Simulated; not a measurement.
# Cd2S2: results and run times by method

Cd2S2 has 4 atoms, and is taken here with a charge of −1 and with spin multiplicity 2. A run at the PBE0-D4/def2-TZVPD level (172 basis functions) took 11 s, on 2 threads of an Arm Neoverse V1, building on an earlier run. Every run below took under a minute.

Neighbour distances: Cd–S 2.58 Å, S–S 2.32 Å. Single points, run with an electronic-structure code. Settings: def2-TZVPD (172 functions); unrestricted; no search from other starts; core potential; started from an earlier run. Each one ran with 2 threads of an Arm Neoverse V1.

| Method | Energy (hartree) | Wall time |
| --- | --- | --- |
| PBE-D4 | −1131.72194 | 6.5 s |
| r²SCAN-D4 | −1132.10230 | 17 s |
| PBE0-D4 | −1131.74959 | 11 s |

No ratio to PBE-D4 is drawn for r²SCAN-D4 or PBE0-D4, because of a start from an earlier run.

The PBE0-D4 run was launched with `dft run in.yaml --threads 2 --pin off --events-out ev --progress --plain --max-ram 4352MiB`.

Times are wall-clock times, each measured once on a host shared with other jobs, which makes it rough. The program was a development build of December 2026, and later builds may differ in speed. Results belong to these settings; their convergence is not shown here.
